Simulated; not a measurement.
# How long does CCSD(T) take for CH5AlClNOSi?

CH5AlClNOSi (SMILES [SiH3][NH][Al]1[O][CH]1Cl) has 11 atoms, and is taken here as neutral and with spin multiplicity 1. A run at the CCSD(T)/def2-TZVPP level (289 basis functions) took 70 s, on 4 threads of an Intel Xeon 6975P-C (Granite Rapids). Every run below took under five minutes.

Neighbour distances include: C–Cl 1.79 Å, Si–N 1.74 Å, Al–O 1.71 Å, Al–N 1.76 Å. Single points, computed with an electronic-structure code. Each one ran with 4 threads of an Intel Xeon 6975P-C (Granite Rapids).

| Method | Basis | Energy (hartree) | Correlation energy (hartree) | HOMO–LUMO gap (eV) | Dipole (D) | Wall time | Notes |
| --- | --- | --- | --- | --- | --- | --- | --- |
| LDA | def2-TZVPP (289 functions) | −1158.30296 | – | 2.87 | – | 1.1 s |  |
| revPBE-D4 | def2-TZVPP (289 functions) | −1163.12620 | – | 2.98 | – | 1.4 s |  |
| B97M-V | def2-TZVPP (289 functions) | −1163.06847 | – | 3.30 | – | 5.5 s |  |
| r²SCAN-D4 | def2-TZVPP (289 functions) | −1163.18348 | – | 3.43 | 4.56 | 3.0 s | also forces |
| BHLYP-D4 | def2-TZVPP (289 functions) | −1163.27146 | – | 6.88 | – | 2.6 s |  |
| HSE06-D4 | def2-TZVPP (289 functions) | −1162.75021 | – | 4.18 | – | 2.8 s |  |
| PBE0-D4 | def2-TZVPP (289 functions) | −1162.77915 | – | 4.95 | – | 2.5 s |  |
| PBE-QIDH | def2-TZVPP (289 functions) | −1162.49093 | – | – | – | 4.1 s | 18 frozen orbitals |
| MP2 | x2c-TZVPPall (289 functions) | −1164.11477 | −0.99462 | – | – | 7.5 s | 18 frozen orbitals; also forces |
| RPA@PBE | def2-TZVPP (289 functions) | −1162.12617 | −1.62922 | – | – | 3.9 s | 18 frozen orbitals |
| CCSD(T) | def2-TZVPP (289 functions) | −1161.66181 | −1.08444 | – | – | 70 s | 18 frozen orbitals |

With matching settings and hardware, PBE-QIDH/def2-TZVPP took about 3.6 times as long as LDA/def2-TZVPP, RPA@PBE/def2-TZVPP about 3.4 times and CCSD(T)/def2-TZVPP about 61 times. No ratio to LDA/def2-TZVPP is drawn for r²SCAN-D4/def2-TZVPP or MP2/x2c-TZVPPall, since the runs differ in settings.

The CCSD(T)/def2-TZVPP run was launched with `dft run in.yaml --threads 4 --pin off --events-out ev --progress --plain --max-ram 10444MiB`.

Each time is the wall time of a single run on a shared host, where other jobs can slow it. The program was a development build of December 2026, and later builds may differ in speed. Unless noted, its times include a search for a lower state from other starts. The results hold for the settings shown, and need not be converged.
